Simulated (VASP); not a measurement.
Timings for Ba3Mg2: PBE and r²SCAN

The system is a crystal of composition Ba3Mg2. A run at the r²SCAN level (5 atoms, 6×6×6 k mesh) needed 13 min in VASP, with 1 MPI rank on an AMD EPYC (Zen 5).

Cell: 5 atoms, space group R-3m, edges of 6.291 Å, angles of 79.8°, 47.68 Å³ per atom. Single points with forces, stress and fields on a grid, run with VASP 6.6.1. Settings: a 6×6×6 k mesh; no spin polarisation. Hardware for each run: 1 MPI rank on an AMD EPYC (Zen 5).

Method  Basis                    Gap (eV)  Pressure (GPa)  Largest force (eV/Å)  Wall time
PBE     PAW (Ba_sv, Mg), 600 eV  none      0.1             0.014                 2.4 min
r²SCAN  PAW (Ba_sv, Mg), 660 eV  none      0.2             0.080                 13 min

No ratio is drawn from the two times, since the runs differ in settings. The time of r²SCAN includes a first step with PBE, which took 2.7 min.

Each step of the r²SCAN run was launched with:
    mpirun -np 1 vasp_std > vasp.out

Each time is the wall time of a single run on a host shared with other jobs, which makes it rough. The results hold for the settings shown, and need not be converged.
